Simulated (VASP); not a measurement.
# What PBE and r²SCAN cost for In6O

The system is a crystal of composition In6O. A run at the r²SCAN level (7 atoms, 12×12×2 k mesh) finished in 36 min in VASP, with 1 MPI rank on an AMD EPYC (Zen 5).

Cell: 7 atoms, space group P-3m1, edges of 3.321, 3.321 and 17.907 Å, angles of 90°, 90° and 120°, 24.43 Å³ per atom. Single points with forces and stress, run with VASP 6.6.1. Settings: a 12×12×2 k mesh; no spin polarisation.
- PBE (plane waves to 520 eV with PAW (In_d, O)): 4.8 min with 1 MPI rank on an AMD EPYC 9R45 (Zen 5); no gap, pressure 0.0 GPa, largest force 0.020 eV/Å
- r²SCAN (plane waves to 660 eV with PAW (In_d, O)): 36 min with 1 MPI rank on an AMD EPYC (Zen 5); no gap, pressure −1.9 GPa, largest force 0.205 eV/Å

No cost ratio is given, since the runs differ in hardware and settings. The time of r²SCAN includes a first step with PBE, which took 6.6 min.

Each step of the r²SCAN run was launched with `mpirun -np 1 vasp_std > vasp.out`.

Each time is the wall time of a single run on a shared host, where other jobs can slow it. Results belong to these settings; their convergence is not shown here.
